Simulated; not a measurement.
# What PBE0 and CCSD(T) cost for KGeSiH3

KGeSiH3 has 6 atoms, and is taken here as neutral and with spin multiplicity 3, which need not be its ground state. A run at the CCSD(T)/def2-TZVPP level (165 basis functions) took 4.8 min, on 2 threads of an Intel Xeon at 2.5 GHz (Skylake/Cascade Lake). Every run below took under five minutes.

Neighbour distances include: K–Ge 3.21 Å, Ge–Si 2.50 Å, K–Si 3.44 Å, K–H 2.69 Å. Single points, run with an electronic-structure code. Settings: unrestricted. Hardware for each run: 2 threads of an Intel Xeon at 2.5 GHz (Skylake/Cascade Lake).

| Method | Basis | Energy (hartree) | Correlation energy (hartree) | Dipole (D) | Wall time | Notes |
| --- | --- | --- | --- | --- | --- | --- |
| PBE0 | def2-TZVPD (160 functions) | −2967.65505 | – | 9.61 | 23 s | also forces |
| CCSD(T) | def2-TZVPP (165 functions) | −2965.77375 | −0.56641 | – | 4.8 min | 19 frozen orbitals |

No ratio is drawn from the two times, since the runs differ in settings.

The CCSD(T)/def2-TZVPP run was launched with `dft run input.yaml --threads 2 --pin off --max-ram 4350MiB --events-out events.jsonl --progress --plain --runs-dir runs`.

Times are wall-clock times, each measured once on a host shared with other jobs, which makes it rough. The times of the program are those of a development build of December 2026. Unless noted, its times include a search for a lower state from other starts. Results belong to these settings; their convergence is not shown here.
